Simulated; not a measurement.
# How long does r²SCAN take for Si2H2ClF?

Si2H2ClF (SMILES F[SiH]([SiH])Cl) has 6 atoms, and is taken here as neutral and with spin multiplicity 1. A run at the r²SCAN-D4/def2-SVP level (78 basis functions) took 7.6 s, on 1 thread of an Intel Xeon at 2.5 GHz (Skylake/Cascade Lake). Every run below took under ten seconds.

Neighbour distances: Si–Cl 2.08 Å, Si–Si 2.28 Å, Si–F 1.63 Å, Si–H 1.47 to 1.50 Å. Single points, run with an electronic-structure code. Each one ran with 1 thread of an Intel Xeon at 2.5 GHz (Skylake/Cascade Lake).
- r²SCAN-D4 (def2-SVP, 78 functions; no search from other starts): 7.6 s; energy −1139.72160 hartree, HOMO–LUMO gap 1.78 eV
- HF (STO-3G, 34 functions): 1.5 s; energy −1124.98318 hartree

No ratio is drawn from the two times, since the runs differ in settings. A busy host probably lengthened the run of r²SCAN-D4/def2-SVP.

The r²SCAN-D4/def2-SVP run was launched with `dft run input.yaml --threads 1 --pin off --max-ram 2610MiB --events-out events.jsonl --progress --plain --runs-dir runs`.

Each time is the wall time of a single run on a shared host, where other jobs can slow it. The program was a development build of December 2026, and later builds may differ in speed. Unless noted, its times include a search for a lower state from other starts. Results belong to these settings; their convergence is not shown here.
